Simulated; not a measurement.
# Timings for C3H5BSeZn: r²SCAN50 and PBE0-DH

C3H5BSeZn has 11 atoms, and is taken here with a charge of −1 and with spin multiplicity 2. A run at the PBE0-DH/cc-pVTZ-DK level (301 basis functions) finished in 11 s, on one NVIDIA H100 GPU and 2 threads of an AMD EPYC 7R13 (Zen 3).

Neighbour distances include: C–Se 1.97 Å, Zn–C 1.88 to 1.93 Å, C–C 1.22 Å, B–C 1.50 Å. Single points, run with an electronic-structure code. Settings: unrestricted.
- r²SCAN50-D3(BJ)-ATM (def2-SVP, 144 functions; density fitting): 12 s on 2 threads of an AMD EPYC 7R13 (Zen 3); energy −4322.19314 hartree
- PBE0-DH (cc-pVTZ-DK, 301 functions; 18 frozen orbitals): 11 s on one NVIDIA H100 GPU and 2 threads of an AMD EPYC 7R13 (Zen 3); energy −4367.16071 hartree

No ratio is drawn from the two times, since the runs differ in hardware and settings.

The PBE0-DH/cc-pVTZ-DK run was launched with `dft run in.yaml --threads 2 --pin off --events-out ev --progress --plain --max-ram 32768MiB --backend cuda --devices 0, --max-vram 18GiB`.

Times are wall-clock times, each measured once on a host shared with other jobs, which makes it rough. Other jobs may have used the GPU too. The times of the program are those of a development build of December 2026. Unless noted, its times include a search for a lower state from other starts. The results hold for the settings shown, and need not be converged.
